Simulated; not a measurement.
# How long does CCSD(T) take for C3H4F2O?

C3H4F2O (SMILES FC1CC(F)O1) has 10 atoms, and is taken here as neutral and with spin multiplicity 1. A run at the CCSD(T)/def2-SVP level (104 basis functions) finished in 21 s, on 2 threads of an Intel Xeon at 2.5 GHz (Skylake/Cascade Lake). Every run below took under a minute.

Neighbour distances: C–F 1.36 Å, C–O 1.41 Å, C–C 1.53 Å, C–H 1.10 Å. Single points, run with an electronic-structure code. Each one ran with 2 threads of an Intel Xeon at 2.5 GHz (Skylake/Cascade Lake).
- MP2 (def2-TZVPP, 242 functions; 6 frozen orbitals): 12 s; energy −391.02594 hartree, correlation energy −1.21802 hartree
- CCSD(T) (def2-SVP, 104 functions; 6 frozen orbitals): 21 s; energy −390.34370 hartree, correlation energy −1.00915 hartree

No ratio is drawn from the two times, since the runs differ in settings.

Another geometry was used too. Neighbour distances: C–F 1.36 Å, C–O 1.41 Å, C–C 1.53 Å, C–H 1.08 to 1.10 Å. Single point, computed with an electronic-structure code. Settings: def2-SVP (104 functions); no search from other starts. r²SCAN-D4 took 2.5 s on 2 threads of an Intel Xeon at 2.5 GHz (Skylake/Cascade Lake). Result: energy −391.11643 hartree, HOMO–LUMO gap 9.30 eV.

The CCSD(T)/def2-SVP run was launched with `dft run input.yaml --threads 2 --pin off --max-ram 5220MiB --events-out events.jsonl --progress --plain --runs-dir runs`.

Times are wall-clock times, each measured once on a shared host, where other jobs can slow it. The times of the program are those of a development build of December 2026. Unless noted, its times include a search for a lower state from other starts. The results hold for the settings shown, and need not be converged.
